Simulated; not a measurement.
Timings for Pd16S: PBE, r²SCAN and more

The system is a slab of composition Pd16S. A run at the r²SCAN level (17 atoms, 6×6×1 k mesh) took 2.2 min, on 4 threads of an Intel Xeon Platinum 8259CL (Cascade Lake). Every run below took under five minutes.

Cell: 17 atoms, edges of 5.501, 5.501 and 22.335 Å, angles of 90°. Single points with forces, run with an electronic-structure code. Settings: a 6×6×1 k mesh; no spin polarisation. Hardware for each run: 4 threads of an Intel Xeon Platinum 8259CL (Cascade Lake).

Method  Basis        Gap (eV)  Largest force (eV/Å)  Wall time
PBE     PAW, 420 eV  none      0.289                 59 s
RPBE    PAW, 420 eV  none      0.520                 58 s
r²SCAN  PAW, 500 eV  none      0.114                 2.2 min

No ratio to PBE is drawn for r²SCAN, since the runs differ in settings.

The r²SCAN run was launched with:
    dft run input.yaml --threads 4 --pin off --max-ram 8192MiB --backend cpu --events-out ev --progress --plain --runs-dir out

Each time is the wall time of a single run on a host shared with other jobs, which makes it rough. The program was a development build of December 2026, and later builds may differ in speed. Results belong to these settings; their convergence is not shown here.
